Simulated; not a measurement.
C2H6O2Si: results and run times by method

C2H6O2Si has 11 atoms, and is taken here as neutral and with spin multiplicity 1. A run at the CCSD(T)/def2-TZVP level (197 basis functions) needed 66 s, on 4 threads of an Arm Neoverse V1, building on an earlier run. Every run below took under five minutes.

Neighbour distances: Si–O 1.69 Å, C–O 1.41 Å, C–H 1.11 to 1.12 Å. Single points, run with an electronic-structure code. Settings: no search from other starts. Each one ran with 4 threads of an Arm Neoverse V1.

Method     Basis                      Energy (hartree)  Correlation energy (hartree)  HOMO–LUMO gap (eV)  Dipole (D)  Wall time  Notes
BLYP-D4    def2-TZVP (197 functions)  −519.85737        –                             3.69                –           1.6 s      started from an earlier run
PBE-D4     def2-TZVP (197 functions)  −519.49120        –                             3.67                0.76        1.9 s      started from an earlier run; also forces
r²SCAN-D4  def2-TZVP (197 functions)  −519.74884        –                             3.98                –           3.1 s      started from an earlier run
HF         6-31G (61 functions)       −517.75797        –                             11.48               –           0.20 s
B3LYP-D4   def2-TZVP (197 functions)  −519.94107        –                             5.28                –           2.0 s      started from an earlier run
HSE06-D4   def2-TZVP (197 functions)  −519.50425        –                             4.87                –           2.2 s      started from an earlier run
PBE0-D4    def2-TZVP (197 functions)  −519.52256        –                             5.65                –           2.1 s      started from an earlier run
B2PLYP     def2-TZVP (197 functions)  −519.60662        –                             –                   –           4.1 s      9 frozen orbitals; started from an earlier run
RPA@PBE    def2-TZVP (197 functions)  −519.43007        −1.46842                      –                   –           4.1 s      9 frozen orbitals; started from an earlier run
CCSD(T)    def2-TZVP (197 functions)  −519.00883        −0.98389                      –                   –           66 s       9 frozen orbitals; started from an earlier run

No ratio to PBE-D4/def2-TZVP is drawn for the higher levels, since the runs differ in settings.

The CCSD(T)/def2-TZVP run was launched with:
    dft run in.yaml --threads 4 --pin off --events-out ev --progress --plain --max-ram 3916MiB

Times are wall-clock times, each measured once on a host shared with other jobs, which makes it rough. The program was a development build of December 2026, and later builds may differ in speed. The results hold for the settings shown, and need not be converged.
